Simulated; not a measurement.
# CH3O3 at 4 levels of theory: results, times and hardware

CH3O3 (SMILES [O]C(O)O) has 7 atoms, and is taken here as neutral and with spin multiplicity 2. A run at the MP2/def2-TZVPP level (166 basis functions) took 9.3 s, on 1 thread of an Arm Neoverse V2. Every run below took under a minute.

Neighbour distances: C–O 1.34 to 1.39 Å, O–H 0.96 to 0.97 Å, C–H 1.14 Å. Single points, computed with an electronic-structure code. Settings: unrestricted. Hardware for each run: 1 thread of an Arm Neoverse V2.

| Method | Basis | Energy (hartree) | Correlation energy (hartree) | Dipole (D) | Wall time | Notes |
| --- | --- | --- | --- | --- | --- | --- |
| PBE0 | def2-TZVPD (184 functions) | −265.34279 | – | 1.60 | 23 s | also forces |
| MP2 | def2-TZVPP (166 functions) | −265.10261 | −0.83091 | – | 9.3 s | 4 frozen orbitals |
| CCSD(T) | def2-SVP (71 functions) | −264.63906 | −0.69246 | – | 19 s | 4 frozen orbitals |

No ratio to PBE0/def2-TZVPD is drawn for MP2/def2-TZVPP or CCSD(T)/def2-SVP, since the runs differ in settings.

Another geometry was used too. Neighbour distances: C–O 1.27 to 1.40 Å, O–H 0.97 Å, C–H 1.17 Å. Single point, computed with an electronic-structure code. Settings: def2-SVP (71 functions); unrestricted; no search from other starts. r²SCAN-D4 took 3.3 s on 1 thread of an Arm Neoverse V2. Result: energy −265.16824 hartree.

The MP2/def2-TZVPP run was launched with `dft run input.yaml --threads 1 --pin off --max-ram 2610MiB --events-out events.jsonl --progress --plain --runs-dir runs`.

Times are wall-clock times, each measured once on a host shared with other jobs, which makes it rough. The times of the program are those of a development build of December 2026. Unless noted, its times include a search for a lower state from other starts. The results hold for the settings shown, and need not be converged.
